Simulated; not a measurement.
# How long does PBE0 take for C10H24GeO?

C10H24GeO has 36 atoms, and is taken here with a charge of −1 and with spin multiplicity 2. A run at the PBE0-D4/def2-SVP level (306 basis functions) finished in 57 s, on 4 threads of an Arm Neoverse V1. Every run below took under a minute.

Neighbour distances include: Ge–O 1.80 Å, Ge–C 1.96 to 1.97 Å, C–O 1.43 Å, C–C 1.53 Å. Single points, computed with an electronic-structure code. Settings: def2-SVP (306 functions); unrestricted; no search from other starts. Each one ran with 4 threads of an Arm Neoverse V1.
- PBE-D4 (started from an earlier run): 20 s; energy −2546.16768 hartree
- PBE0-D4: 57 s; energy −2546.29740 hartree

No ratio is drawn from the two times, since the runs differ in settings. The highest filled level lies above zero in at least one run, where the extra charge is then held only by the finite basis.

The PBE0-D4 run was launched with `dft run in.yaml --threads 4 --pin off --events-out ev --progress --plain --max-ram 6963MiB`.

Each time is the wall time of a single run on a host shared with other jobs, which makes it rough. The times of the program are those of a development build of December 2026. The results hold for the settings shown, and need not be converged.
